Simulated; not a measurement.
# What r²SCAN and PBE0 cost for GaSi2NH6Cl2

GaSi2NH6Cl2 (SMILES [SiH3][N]([SiH2]Cl)[GaH][Cl]) has 12 atoms, and is taken here as neutral and with spin multiplicity 3, which need not be its ground state. A run at the PBE0/def2-SVPD level (208 basis functions) took 71 s, on 2 threads of an Arm Neoverse V1. Every run below took under five minutes.

Neighbour distances include: Ga–Cl 2.16 Å, Ga–N 1.84 Å, Si–Cl 2.08 Å, Si–N 1.75 to 1.76 Å. Single point, computed with an electronic-structure code. Settings: def2-SVPD (208 functions); unrestricted. PBE0 took 71 s on 2 threads of an Arm Neoverse V1. Result: energy −3480.96982 hartree.

Another geometry was used too. Neighbour distances include: Ga–Cl 2.07 Å, Ga–N 1.88 Å, Si–Cl 2.00 Å, Si–N 1.73 to 1.75 Å. Single point, run with an electronic-structure code. Settings: def2-SVP (148 functions); unrestricted; no search from other starts. r²SCAN-D4 took 11 s on 2 threads of an Arm Neoverse V1. Result: energy −3481.67512 hartree.

The PBE0/def2-SVPD run was launched with `dft run input.yaml --threads 2 --pin off --max-ram 6090MiB --events-out events.jsonl --progress --plain --runs-dir runs`.

Each time is the wall time of a single run on a host shared with other jobs, which makes it rough. The program was a development build of December 2026, and later builds may differ in speed. Unless noted, its times include a search for a lower state from other starts. The results hold for the settings shown, and need not be converged.
